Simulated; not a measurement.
# The cost of calculations on C4H7GeN

C4H7GeN (SMILES N#C[C]1([GeH3])CC1) has 13 atoms, and is taken here as neutral and with spin multiplicity 1. A run at the CCSD(T)/def2-SVP level (137 basis functions) finished in 14 s, on 2 threads of an Intel Xeon 6975P-C (Granite Rapids).

Neighbour distances include: Ge–C 1.98 Å, C–N 1.16 Å, C–C 1.44 to 1.53 Å, Ge–H 1.54 Å. Single points, run with an electronic-structure code. Hardware for each run: 2 threads of an Intel Xeon 6975P-C (Granite Rapids).
- MP2 (def2-TZVPP, 301 functions; 14 frozen orbitals): 7.5 s; energy −2286.49149 hartree, correlation energy −1.10023 hartree
- CCSD(T) (def2-SVP, 137 functions; 14 frozen orbitals): 14 s; energy −2285.89518 hartree, correlation energy −1.00095 hartree

No ratio is drawn from the two times, since the runs differ in settings.

Another geometry was used too. Neighbour distances include: Ge–C 1.97 Å, C–N 1.15 Å, C–C 1.42 to 1.51 Å, Ge–H 1.49 to 1.50 Å. Single point, run with an electronic-structure code. Settings: def2-SVP (137 functions); no search from other starts. r²SCAN-D4 took 1.4 s on 2 threads of an Intel Xeon 6975P-C (Granite Rapids). Result: energy −2287.78454 hartree, HOMO–LUMO gap 7.13 eV.

The CCSD(T)/def2-SVP run was launched with `dft run input.yaml --threads 2 --pin off --max-ram 5220MiB --events-out events.jsonl --progress --plain --runs-dir runs`.

Times are wall-clock times, each measured once on a host shared with other jobs, which makes it rough. The times of the program are those of a development build of December 2026. Unless noted, its times include a search for a lower state from other starts. The results hold for the settings shown, and need not be converged.
